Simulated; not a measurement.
# BNH5Cl at 2 levels of theory: results, times and hardware

BNH5Cl has 8 atoms, and is taken here as neutral and with spin multiplicity 1. A geometry optimisation at the B3LYP-D4/def2-SVP level (71 basis functions) took 40 s, on 1 thread of an Arm Neoverse V1. Every run below took under a minute.

Neighbour distances at the start include: B–Cl 1.83 Å, B–N 1.39 Å, N–H 1.01 Å, B–H 1.20 Å. No bond of normal length joins BNH3Cl and H2, which come within 2.40 Å. Geometry optimisation, run with an electronic-structure code. Settings: def2-SVP (71 functions). B3LYP-D4 took 40 s on 1 thread of an Arm Neoverse V1. Result: energy −542.68818 hartree, dipole 2.88 D.

Neighbour distances at the start include: B–Cl 1.77 Å, B–N 1.47 Å, N–H 1.01 Å, B–H 1.19 Å. No bond of normal length joins BNH3Cl and H2, which come within 2.18 Å. Geometry optimisation, run with an electronic-structure code. Settings: 6-31G* (59 functions). r²SCAN took 50 s on 1 thread of an Intel Xeon Platinum 8488C (Sapphire Rapids). Result: energy −542.75614 hartree, dipole 3.00 D.

The B3LYP-D4/def2-SVP run was launched with `dft run input.yaml --threads 1 --pin off --max-ram 2048MiB --backend cpu --events-out ev --progress --plain --runs-dir out`.

Each time is the wall time of a single run on a host shared with other jobs, which makes it rough. The program was a development build of December 2026, and later builds may differ in speed. Unless noted, its times include a search for a lower state from other starts. Results belong to these settings; their convergence is not shown here.
